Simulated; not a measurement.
CH8AlBSi2 at 8 levels of theory: results, times and hardware

CH8AlBSi2 has 13 atoms, and is taken here as neutral and with spin multiplicity 1. A run at the CCSD(T)/def2-TZVPP level (300 basis functions) finished in 3.7 min, on 4 threads of an Arm Neoverse V1. Every run below took under five minutes.

Neighbour distances include: Al–Si 2.77 Å, Si–C 1.90 Å, B–Si 1.85 to 2.01 Å, Al–C 1.95 Å. Single points, computed with an electronic-structure code. Each one ran with 4 threads of an Arm Neoverse V1.

Method     Basis                       Energy (hartree)  Correlation energy (hartree)  HOMO–LUMO gap (eV)  Dipole (D)  Wall time  Notes
PBE-D4     def2-TZVPP (300 functions)  −888.66374        –                             2.96                1.08        4.2 s      also forces
r²SCAN-D4  def2-TZVPP (300 functions)  −889.07477        –                             3.29                1.08        8.0 s      also forces
B3LYP-D4   def2-TZVPP (300 functions)  −889.28437        –                             4.32                1.08        9.0 s      also forces
PBE0-D4    def2-TZVPP (300 functions)  −888.75951        –                             4.65                –           5.5 s
ωB97X-V    def2-TZVPP (300 functions)  −889.04359        –                             8.69                –           13 s
B2PLYP     def2-TZVPP (300 functions)  −888.75768        –                             –                   –           9.5 s      17 frozen orbitals
MP2        def2-QZVPP (564 functions)  −887.66952        −0.65711                      –                   –           40 s       17 frozen orbitals
CCSD(T)    def2-TZVPP (300 functions)  −887.69732        −0.71228                      –                   –           3.7 min    17 frozen orbitals

With matching settings and hardware, r²SCAN-D4/def2-TZVPP took about 1.9 times as long as PBE-D4/def2-TZVPP, and B3LYP-D4/def2-TZVPP about 2.2 times. No ratio to PBE-D4/def2-TZVPP is drawn for the other higher levels, since the runs differ in settings.

The CCSD(T)/def2-TZVPP run was launched with:
    dft run in.yaml --threads 4 --pin off --events-out ev --progress --plain --max-ram 10444MiB

Each time is the wall time of a single run on a host shared with other jobs, which makes it rough. The times of the program are those of a development build of December 2026. Unless noted, its times include a search for a lower state from other starts. Results belong to these settings; their convergence is not shown here.
